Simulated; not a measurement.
# Zn2S2: results and run times by method

Zn2S2 has 4 atoms, and is taken here as neutral and with spin multiplicity 3, which need not be its ground state. A run at the PBE0-D4/def2-TZVP level (170 basis functions) needed 13 s, on 4 threads of an Arm Neoverse V1. Every run below took under a minute.

Neighbour distances: Zn–S 2.52 Å, S–S 2.08 Å. Single points, computed with an electronic-structure code. Settings: def2-TZVP (170 functions); unrestricted; no search from other starts. Each one ran with 4 threads of an Arm Neoverse V1.
- PBE-D4 (started from an earlier run): 3.4 s; energy −4354.33252 hartree
- r²SCAN-D4 (started from an earlier run): 22 s; energy −4355.10520 hartree
- PBE0-D4: 13 s; energy −4354.41446 hartree

No ratio to PBE-D4 is drawn for r²SCAN-D4 or PBE0-D4, because of different settings or a start from an earlier run.

The PBE0-D4 run was launched with `dft run in.yaml --threads 4 --pin off --events-out ev --progress --plain --max-ram 4787MiB`.

Times are wall-clock times, each measured once on a shared host, where other jobs can slow it. The program was a development build of December 2026, and later builds may differ in speed. The results hold for the settings shown, and need not be converged.
